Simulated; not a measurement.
# The cost of calculations on CuCl

The system is a crystal of composition CuCl. A run at the r²SCAN level (2 atoms, 8×8×8 k mesh) took 4.5 s, on 1 thread of an Arm Neoverse V2, building on an earlier run.

Cell: 2 atoms, space group I4/mmm, edges of 3.910 Å, angles of 107.9°, 107.9° and 112.7°, 22.95 Å³ per atom. Single points, computed with an electronic-structure code. Settings: an 8×8×8 k mesh; no spin polarisation. Each run used 1 thread of an Arm Neoverse V2.
- PBE (plane waves to 420 eV with PAW; started from an earlier run; also analysis of states): 2.4 s; gap 1.08 eV
- PBEsol (plane waves to 420 eV with PAW; also forces, stress, bands on a path, DOS, Bader charges, populations and fields on a grid): 20 s; gap 0.99 eV, pressure −3.0 GPa
- r²SCAN (plane waves to 500 eV with PAW; started from an earlier run; also analysis of states): 4.5 s; gap 1.47 eV

No ratio to PBE is drawn for r²SCAN, since the runs differ in settings.

The r²SCAN run was launched with `dft run input.yaml --threads 1 --pin off --max-ram 2560MiB --backend cpu --events-out ev --progress --plain --runs-dir out`.

Each time is the wall time of a single run on a shared host, where other jobs can slow it. The times of the program are those of a development build of December 2026. Gaps are read on the k mesh, which can miss the band edges. The results hold for the settings shown, and need not be converged.
